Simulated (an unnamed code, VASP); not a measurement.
# How long does HSE06 take for Ga4BiP3?

The system is a crystal of composition Ga4BiP3. A run at the HSE06 level (8 atoms, 4×4×4 k mesh) needed 61 s in the unnamed code, on one NVIDIA H100 GPU and 2 threads of an AMD EPYC 7R13 (Zen 3).

Cell: 8 atoms, space group P-43m, edges of 5.672 Å, angles of 90°, 22.81 Å³ per atom. Single points with forces, stress and bands on a path, computed with the unnamed code. Settings: a 4×4×4 k mesh; no spin polarisation.

| Method | Basis | Gap (eV) | Pressure (GPa) | Largest force (eV/Å) | Wall time | Hardware | Notes |
| --- | --- | --- | --- | --- | --- | --- | --- |
| PBE | PAW, 420 eV | 0.02 | 2.3 | 0.106 | 12 s | 2 threads, AMD EPYC 7R13 (Zen 3) | also fields on a grid |
| r²SCAN | PAW, 500 eV | 0.31 | 0.0 | 0.002 | 7.5 s | 2 threads, AMD EPYC 7R13 (Zen 3) |  |
| HSE06 | PAW, 420 eV | 0.64 | 0.3 | 0.029 | 61 s | 1 × NVIDIA H100 + 2 threads, AMD EPYC 7R13 (Zen 3) |  |

No ratio to PBE is drawn for r²SCAN or HSE06, since the runs differ in hardware or settings. The gap is 0.62 eV wider with HSE06 than with PBE.

Starting cell: 8 atoms, space group P-43m, edges of 5.737 Å, angles of 90°, 23.61 Å³ per atom. Relaxation of cell and atoms, computed with VASP 6.6.1. Settings: plane waves to 550 eV with PAW (Bi_d, Ga_d, P); a 4×4×4 k mesh; no spin polarisation. r²SCAN result: relaxed volume 22.79 Å³/atom, gap 0.30 eV.

r²SCAN includes a first relaxation with PBE.

Each step of the r²SCAN (VASP) run was launched with `mpirun -np 1 vasp_std > vasp.out`.

Times are wall-clock times, each measured once on a shared host, where other jobs can slow it. Other jobs may have used the GPU too. The unnamed code was a development build of December 2026, and later builds may differ in speed. Gaps are read on the k mesh, which can miss the band edges. The results hold for the settings shown, and need not be converged.
